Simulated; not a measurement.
# What HF and r²SCAN cost for CH8BN2

CH8BN2 (SMILES C[NH2+][BH2-][NH]) has 12 atoms, and is taken here as neutral and with spin multiplicity 2. A run at the r²SCAN-D4/def2-SVP level (96 basis functions) needed 2.7 s, on 2 threads of an Arm Neoverse V1. Every run below took under ten seconds.

Neighbour distances include: C–N 1.46 Å, B–N 1.40 to 1.79 Å, N–H 1.01 to 1.02 Å, C–H 1.09 Å. Single points, run with an electronic-structure code. Settings: unrestricted. Hardware for each run: 2 threads of an Arm Neoverse V1.
- r²SCAN-D4 (def2-SVP, 96 functions; no search from other starts): 2.7 s; energy −176.98040 hartree
- HF (STO-3G, 28 functions): 0.14 s; energy −173.87941 hartree

No ratio is drawn from the two times, since the runs differ in settings.

The r²SCAN-D4/def2-SVP run was launched with `dft run input.yaml --threads 2 --pin off --max-ram 4350MiB --events-out events.jsonl --progress --plain --runs-dir runs`.

Times are wall-clock times, each measured once on a host shared with other jobs, which makes it rough. The times of the program are those of a development build of December 2026. Unless noted, its times include a search for a lower state from other starts. Results belong to these settings; their convergence is not shown here.
